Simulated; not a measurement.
How long does PBE0 take for Be2O3?

Be2O3 has 5 atoms, and is taken here as neutral and with spin multiplicity 1. A run at the PBE0-D4/def2-TZVP level (131 basis functions) finished in 1.7 s, on 4 threads of an Arm Neoverse V1, building on an earlier run. Every run below took under a minute.

Neighbour distances: Be–O 1.44 to 1.45 Å. Single points, computed with an electronic-structure code. Settings: def2-TZVP (131 functions); no search from other starts; started from an earlier run. Each one ran with 4 threads of an Arm Neoverse V1.

Method      Energy (hartree)  HOMO–LUMO gap (eV)  Dipole (D)  Wall time  Notes
PBE-D4      −254.97710        –                   0.03        3.2 s      also forces
r²SCAN-D4   −255.12306        –                   –           8.5 s
PBE0-D4     −254.92307        0.94                –           1.7 s
r²SCANh-D4  −255.08831        0.49                –           8.0 s
ωB97X-V     −255.08117        3.18                –           14 s

No ratio to PBE-D4 is drawn for the higher levels, since the runs differ in settings.

The PBE0-D4 run was launched with:
    dft run in.yaml --threads 4 --pin off --events-out ev --progress --plain --max-ram 3916MiB

Each time is the wall time of a single run on a shared host, where other jobs can slow it. The times of the program are those of a development build of December 2026. Results belong to these settings; their convergence is not shown here.
